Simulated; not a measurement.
# What PBE and r²SCAN cost for RbMgBiN2

The system is a crystal of composition RbMgBiN2. A run at the r²SCAN level (5 atoms, 12×12×6 k mesh) took 26 s, on 1 thread of an AMD EPYC 9R45 (Zen 5). Every run below took under a minute.

Starting cell: 5 atoms, space group P3m1, edges of 4.243, 4.243 and 6.859 Å, angles of 90°, 90° and 120°, 21.39 Å³ per atom. Relaxation of cell and atoms, computed with an electronic-structure code. Settings: plane waves to 420 eV with PAW; a 3×3×2 k mesh; no spin polarisation. PBE took 8.2 s on 1 thread of an AMD EPYC 9R45 (Zen 5). Result: relaxed volume 20.56 Å³/atom, gap 0.52 eV.

Another cell: 5 atoms, space group P3m1, edges of 4.038, 4.038 and 7.318 Å, angles of 90°, 90° and 120°, 20.67 Å³ per atom. Single point with forces and stress, computed with an electronic-structure code. Settings: plane waves to 500 eV with PAW; a 12×12×6 k mesh; no spin polarisation. r²SCAN took 26 s on 1 thread of an AMD EPYC 9R45 (Zen 5). Result: gap 0.66 eV, pressure −2.1 GPa, largest force 0.206 eV/Å.

The r²SCAN run was launched with `dft run input.yaml --threads 1 --pin off --max-ram 2560MiB --backend cpu --events-out ev --progress --plain --runs-dir out`.

Times are wall-clock times, each measured once on a host shared with other jobs, which makes it rough. The program was a development build of December 2026, and later builds may differ in speed. Gaps are read on the k mesh, which can miss the band edges. The results hold for the settings shown, and need not be converged.
